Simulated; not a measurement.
# The cost of calculations on TiRh2Al

The system is a crystal of composition TiRh2Al. A relaxation of cell and atoms at the r²SCAN level (4 atoms, 14×14×14 k mesh) took 74 s, on 1 thread of an Arm Neoverse V2. Every run below took under five minutes.

Starting cell: 4 atoms, space group Fm-3m, edges of 4.325 Å, angles of 60°, 14.30 Å³ per atom. Relaxations of cell and atoms, run with an electronic-structure code. Settings: a 14×14×14 k mesh; no spin polarisation.
- PBE (plane waves to 420 eV with PAW): 25 s on 1 thread of an Arm Neoverse V1; relaxed volume 14.32 Å³/atom, no gap
- r²SCAN (plane waves to 500 eV with PAW): 74 s on 1 thread of an Arm Neoverse V2; relaxed volume 14.03 Å³/atom, no gap

No ratio is drawn from the two times, since the runs differ in hardware and settings.

The r²SCAN run was launched with `dft run input.yaml --threads 1 --pin off --max-ram 2560MiB --backend cpu --events-out ev --progress --plain --runs-dir out`.

Times are wall-clock times, each measured once on a shared host, where other jobs can slow it. The times of the program are those of a development build of December 2026. The results hold for the settings shown, and need not be converged.
